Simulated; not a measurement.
# Sn24AsH34 at 5 levels of theory: results, times and hardware

Sn24AsH34 has 59 atoms, and is taken here with a charge of −1 and with spin multiplicity 1. A run at the RPA@PBE/def2-SVP level (826 basis functions) finished in 29 s, on one NVIDIA H100 GPU and 11 threads of an AMD EPYC 7R13 (Zen 3), building on an earlier run. Every run below took under a minute.

Neighbour distances: Sn–Sn 2.79 to 2.87 Å, Sn–As 2.63 to 2.64 Å, Sn–H 1.72 to 1.74 Å. Single points, computed with an electronic-structure code. Settings: core potential. Each run used one NVIDIA H100 GPU and 11 threads of an AMD EPYC 7R13 (Zen 3).

| Method | Basis | Energy (hartree) | Correlation energy (hartree) | HOMO–LUMO gap (eV) | Wall time | Notes |
| --- | --- | --- | --- | --- | --- | --- |
| PBE-D4 | def2-SVP (826 functions) | −7399.44054 | – | 1.91 | 9.0 s | no search from other starts; density fitting; started from an earlier run |
| r²SCAN | def2-mTZVP (1002 functions) | −7402.04528 | – | – | 9.5 s | density fitting |
| PBE0-D4 | def2-SVP (826 functions) | −7399.79768 | – | 3.24 | 11 s | no search from other starts; density fitting; started from an earlier run |
| MP2 | def2-SVP (826 functions) | −7377.48969 | −3.00691 | – | 26 s | 105 frozen orbitals; no search from other starts; started from an earlier run |
| RPA@PBE | def2-SVP (826 functions) | −7379.25700 | −5.22380 | – | 29 s | 105 frozen orbitals; no search from other starts; started from an earlier run |

No ratio to PBE-D4/def2-SVP is drawn for the higher levels, because of different settings or a start from an earlier run.

The RPA@PBE/def2-SVP run was launched with `dft run in.yaml --threads 11 --pin off --events-out ev --progress --plain --max-ram 174080MiB --backend cuda --devices 0, --max-vram 75GiB`.

Each time is the wall time of a single run on a shared host, where other jobs can slow it. The times of the program are those of a development build of December 2026. Unless noted, its times include a search for a lower state from other starts. The results hold for the settings shown, and need not be converged.
